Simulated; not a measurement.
# What PBE0 and CCSD(T) cost for CBrISi

CBrISi has 4 atoms, and is taken here as neutral and with spin multiplicity 1. A run at the CCSD(T)/def2-SVP level (90 basis functions) needed 6.9 s, on 1 thread of an Intel Xeon 6975P-C (Granite Rapids). Every run below took under ten seconds.

Neighbour distances: Si–I 2.77 Å, C–I 2.23 Å, C–Br 1.83 Å, Si–C 1.73 Å. Single points, run with an electronic-structure code. Settings: core potential. Each run used 1 thread of an Intel Xeon 6975P-C (Granite Rapids).
- PBE0 (def2-TZVPD, 196 functions; also forces): 8.4 s; energy −3198.95240 hartree, HOMO–LUMO gap 3.88 eV, dipole 0.60 D
- MP2 (def2-TZVPP, 171 functions; 19 frozen orbitals): 5.1 s; energy −3196.83538 hartree, correlation energy −1.03684 hartree
- CCSD(T) (def2-SVP, 90 functions; 19 frozen orbitals): 6.9 s; energy −3195.93023 hartree, correlation energy −0.60608 hartree

No ratio to PBE0/def2-TZVPD is drawn for MP2/def2-TZVPP or CCSD(T)/def2-SVP, since the runs differ in settings.

The CCSD(T)/def2-SVP run was launched with `dft run input.yaml --threads 1 --pin off --max-ram 2610MiB --events-out events.jsonl --progress --plain --runs-dir runs`.

Each time is the wall time of a single run on a shared host, where other jobs can slow it. The times of the program are those of a development build of December 2026. Unless noted, its times include a search for a lower state from other starts. The results hold for the settings shown, and need not be converged.
